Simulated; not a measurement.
How long does CCSD(T) take for C6H6BrF?

C6H6BrF (SMILES FC1=CC=C(Br)CC1) has 14 atoms, and is taken here as neutral and with spin multiplicity 1. A run at the CCSD(T)/def2-SVP level (160 basis functions) needed 3.5 min, on 2 threads of an Intel Xeon at 2.5 GHz (Skylake/Cascade Lake). Every run below took under five minutes.

Neighbour distances: C–Br 1.88 Å, C–F 1.33 Å, C–C 1.34 to 1.53 Å, C–H 1.09 to 1.11 Å. Single points, computed with an electronic-structure code. Each one ran with 2 threads of an Intel Xeon at 2.5 GHz (Skylake/Cascade Lake).

Method   Basis                       Energy (hartree)  Correlation energy (hartree)  Wall time  Notes
MP2      def2-TZVPP (349 functions)  −2904.13189       −1.48580                      66 s       16 frozen orbitals
CCSD(T)  def2-SVP (160 functions)    −2903.25221       −1.29937                      3.5 min    16 frozen orbitals

No ratio is drawn from the two times, since the runs differ in settings.

Another geometry was used too. Neighbour distances: C–Br 1.90 Å, C–F 1.35 Å, C–C 1.33 to 1.53 Å, C–H 1.08 to 1.10 Å. Single point, computed with an electronic-structure code. Settings: def2-SVP (160 functions); no search from other starts. r²SCAN-D4 took 8.1 s on 2 threads of an Intel Xeon at 2.5 GHz (Skylake/Cascade Lake). Result: energy −2905.47287 hartree, HOMO–LUMO gap 3.55 eV.

The CCSD(T)/def2-SVP run was launched with:
    dft run input.yaml --threads 2 --pin off --max-ram 5220MiB --events-out events.jsonl --progress --plain --runs-dir runs

Each time is the wall time of a single run on a shared host, where other jobs can slow it. The program was a development build of December 2026, and later builds may differ in speed. Unless noted, its times include a search for a lower state from other starts. The results hold for the settings shown, and need not be converged.
